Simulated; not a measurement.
# The cost of calculations on C4H7BSSi

C4H7BSSi (SMILES Bc1sccc1[SiH3]) has 14 atoms, and is taken here as neutral and with spin multiplicity 1. A run at the CCSD(T)/def2-SVP level (141 basis functions) took 56 s, on 2 threads of an Intel Xeon at 2.5 GHz (Skylake/Cascade Lake).

Neighbour distances include: C–S 1.71 to 1.75 Å, Si–C 1.89 Å, C–C 1.38 to 1.42 Å, B–C 1.52 Å. Single points, computed with an electronic-structure code. Each run used 2 threads of an Intel Xeon at 2.5 GHz (Skylake/Cascade Lake).

| Method | Basis | Energy (hartree) | Correlation energy (hartree) | Wall time | Notes |
| --- | --- | --- | --- | --- | --- |
| MP2 | def2-TZVPP (337 functions) | −867.79212 | −1.03683 | 45 s | 15 frozen orbitals |
| CCSD(T) | def2-SVP (141 functions) | −867.25587 | −0.93963 | 56 s | 15 frozen orbitals |

No ratio is drawn from the two times, since the runs differ in settings.

Another geometry was used too. Neighbour distances include: C–S 1.71 to 1.76 Å, Si–C 1.88 Å, C–C 1.36 to 1.41 Å, B–C 1.52 Å. Single point, computed with an electronic-structure code. Settings: def2-SVP (141 functions); no search from other starts. r²SCAN-D4 took 8.4 s on 2 threads of an Intel Xeon at 2.5 GHz (Skylake/Cascade Lake). Result: energy −868.63471 hartree, HOMO–LUMO gap 3.81 eV.

The CCSD(T)/def2-SVP run was launched with `dft run input.yaml --threads 2 --pin off --max-ram 5220MiB --events-out events.jsonl --progress --plain --runs-dir runs`.

Each time is the wall time of a single run on a host shared with other jobs, which makes it rough. The times of the program are those of a development build of December 2026. Unless noted, its times include a search for a lower state from other starts. The results hold for the settings shown, and need not be converged.
